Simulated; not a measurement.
# How long does CCSD(T) take for SiN4H6?

SiN4H6 (SMILES N=N[SiH](N)N) has 11 atoms, and is taken here as neutral and with spin multiplicity 1. A run at the CCSD(T)/def2-SVP level (104 basis functions) finished in 20 s, on 1 thread of an Arm Neoverse V2. Every run below took under a minute.

Neighbour distances: Si–N 1.71 to 1.82 Å, N–N 1.25 Å, Si–H 1.50 Å, N–H 1.01 to 1.06 Å. Single points, computed with an electronic-structure code. Each one ran with 1 thread of an Arm Neoverse V2.

| Method | Basis | Energy (hartree) | Correlation energy (hartree) | Wall time | Notes |
| --- | --- | --- | --- | --- | --- |
| MP2 | def2-TZVPP (250 functions) | −511.29726 | −0.94971 | 12 s | 9 frozen orbitals |
| CCSD(T) | def2-SVP (104 functions) | −510.79413 | −0.82996 | 20 s | 9 frozen orbitals |

No cost ratio is given, since the runs differ in settings.

Another geometry was used too. Neighbour distances: Si–N 1.72 to 1.76 Å, N–N 1.21 Å, Si–H 1.47 Å, N–H 1.01 to 1.05 Å. Single point, run with an electronic-structure code. Settings: def2-SVP (104 functions); no search from other starts. r²SCAN-D4 took 4.2 s on 1 thread of an Arm Neoverse V2. Result: energy −511.69553 hartree, HOMO–LUMO gap 1.91 eV.

The CCSD(T)/def2-SVP run was launched with `dft run input.yaml --threads 1 --pin off --max-ram 2610MiB --events-out events.jsonl --progress --plain --runs-dir runs`.

Times are wall-clock times, each measured once on a host shared with other jobs, which makes it rough. The times of the program are those of a development build of December 2026. Unless noted, its times include a search for a lower state from other starts. The results hold for the settings shown, and need not be converged.
